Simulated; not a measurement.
# Timings for FeGa26As27: PBE, HSE06 and more

The system is a supercell of composition FeGa26As27 with a charge of −1 per cell. A run at the HSE06 level (54 atoms, 1×1×1 shifted k mesh) finished in 7.4 min, on one NVIDIA H100 GPU and 4 threads of an AMD EPYC 7R13 (Zen 3), building on an earlier run. Every run below took under ten minutes.

Cell: 54 atoms, edges of 12.017 Å, angles of 60°, 22.72 Å³ per atom. Single points with forces, computed with an electronic-structure code. Settings: spin-polarised; total moment held. Hardware for each run: one NVIDIA H100 GPU and 4 threads of an AMD EPYC 7R13 (Zen 3).

| Method | Basis | k mesh | Gap (eV) | Largest force (eV/Å) | Net moment (μB) | Wall time | Notes |
| --- | --- | --- | --- | --- | --- | --- | --- |
| PBE | PAW (an earlier set), 420 eV | 2×2×2 shifted | 0.05 | 0.031 | 4.00 | 25 s | started from an earlier run; also populations, field gradients and analysis of states |
| r²SCAN | PAW (an earlier set), 500 eV | 2×2×2 shifted | 0.66 | 0.454 | 4.00 | 20 s |  |
| HSE06 | PAW (an earlier set), 420 eV | 1×1×1 shifted | – | 0.819 | – | 7.4 min | started from an earlier run; also populations, field gradients and analysis of states |

No ratio to PBE is drawn for r²SCAN or HSE06, since the runs differ in settings. At one k point in this cell, the results of HSE06 may be off.

Times are wall-clock times, each measured once on a shared host, where other jobs can slow it. Other jobs may have used the GPU too. The program was a development build of December 2026, and later builds may differ in speed. With spin, its times can include a search for a lower state. Gaps lie between the cell's highest filled and lowest empty level on the k mesh. Some runs may not have reached the lowest state. The results hold for the settings shown, and need not be converged.
